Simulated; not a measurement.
# C2STe: results and run times by method

C2STe has 4 atoms, and is taken here as neutral and with spin multiplicity 1. A run at the CCSD(T)/def2-TZVPP level (154 basis functions) needed 88 s, on 1 thread of an Intel Xeon at 2.5 GHz (Skylake/Cascade Lake).

Neighbour distances: Te–S 2.44 Å, C–Te 2.24 to 2.39 Å, C–S 1.69 Å, C–C 1.27 Å. Single points, computed with an electronic-structure code. Each run used 1 thread of an Intel Xeon at 2.5 GHz (Skylake/Cascade Lake).
- r²SCAN-D4 (def2-SVP, 72 functions; no search from other starts; core potential): 4.5 s; energy −742.10373 hartree
- HF (STO-3G, 46 functions): 1.7 s; energy −7014.92820 hartree

No ratio is drawn from the two times, since the runs differ in settings.

Another geometry was used too. Neighbour distances: Te–S 2.57 Å, C–Te 2.23 to 2.29 Å, C–S 1.70 Å, C–C 1.29 Å. Single point, computed with an electronic-structure code. Settings: def2-TZVPP (154 functions); core potential. CCSD(T) (11 frozen orbitals) took 88 s on 1 thread of an Intel Xeon at 2.5 GHz (Skylake/Cascade Lake). Result: energy −741.09902 hartree, correlation energy −0.95102 hartree.

The CCSD(T)/def2-TZVPP run was launched with `dft run input.yaml --threads 1 --pin off --max-ram 2610MiB --events-out events.jsonl --progress --plain --runs-dir runs`.

Each time is the wall time of a single run on a shared host, where other jobs can slow it. The times of the program are those of a development build of December 2026. Unless noted, its times include a search for a lower state from other starts. The results hold for the settings shown, and need not be converged.
